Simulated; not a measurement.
# CH4O2Si: results and run times by method

CH4O2Si has 8 atoms, and is taken here as neutral and with spin multiplicity 1. A run at the CCSD(T)/def2-TZVPP level (191 basis functions) finished in 47 s, on 2 threads of an Arm Neoverse V2. Every run below took under a minute.

Neighbour distances: Si–C 1.92 Å, C–O 1.20 to 1.35 Å, Si–H 1.48 Å, O–H 0.97 Å. Single points, computed with an electronic-structure code. Each one ran with 2 threads of an Arm Neoverse V2.

| Method | Basis | Energy (hartree) | Correlation energy (hartree) | HOMO–LUMO gap (eV) | Wall time | Notes |
| --- | --- | --- | --- | --- | --- | --- |
| BLYP-D4 | def2-TZVPP (191 functions) | −480.51924 | – | – | 1.7 s |  |
| PBE-D4 | def2-TZVPP (191 functions) | −480.19331 | – | – | 1.6 s |  |
| B97M-V | def2-TZVPP (191 functions) | −480.42233 | – | – | 7.0 s |  |
| r²SCAN-D4 | def2-TZVPP (191 functions) | −480.42297 | – | – | 3.4 s |  |
| HF | STO-3G (28 functions) | −472.99855 | – | – | 0.10 s |  |
| B3LYP-D4 | def2-TZVPP (191 functions) | −480.57857 | – | – | 2.2 s |  |
| PBE0-D4 | def2-TZVPP (191 functions) | −480.21782 | – | 7.16 | 2.2 s |  |
| ωB97M-V | def2-TZVPP (191 functions) | −480.46104 | – | – | 7.0 s |  |
| B2PLYP | def2-TZVPP (191 functions) | −480.29436 | – | – | 3.9 s | 8 frozen orbitals |
| MP2 | def2-QZVPP (361 functions) | −479.77600 | −0.80606 | – | 13 s | 8 frozen orbitals |
| RPA@PBE | def2-TZVPP (191 functions) | −480.10303 | −1.20894 | – | 3.7 s | 8 frozen orbitals |
| CCSD(T) | def2-TZVPP (191 functions) | −479.75640 | −0.80416 | – | 47 s | 8 frozen orbitals |

At the same numerical settings on the same kind of machine, B2PLYP/def2-TZVPP took about 2.5 times as long as PBE-D4/def2-TZVPP, RPA@PBE/def2-TZVPP about 2.4 times and CCSD(T)/def2-TZVPP about 30 times. No ratio to PBE-D4/def2-TZVPP is drawn for MP2/def2-QZVPP, since the runs differ in settings.

The CCSD(T)/def2-TZVPP run was launched with `dft run in.yaml --threads 2 --pin off --events-out ev --progress --plain --max-ram 4352MiB`.

Times are wall-clock times, each measured once on a shared host, where other jobs can slow it. The times of the program are those of a development build of December 2026. Unless noted, its times include a search for a lower state from other starts. Results belong to these settings; their convergence is not shown here.
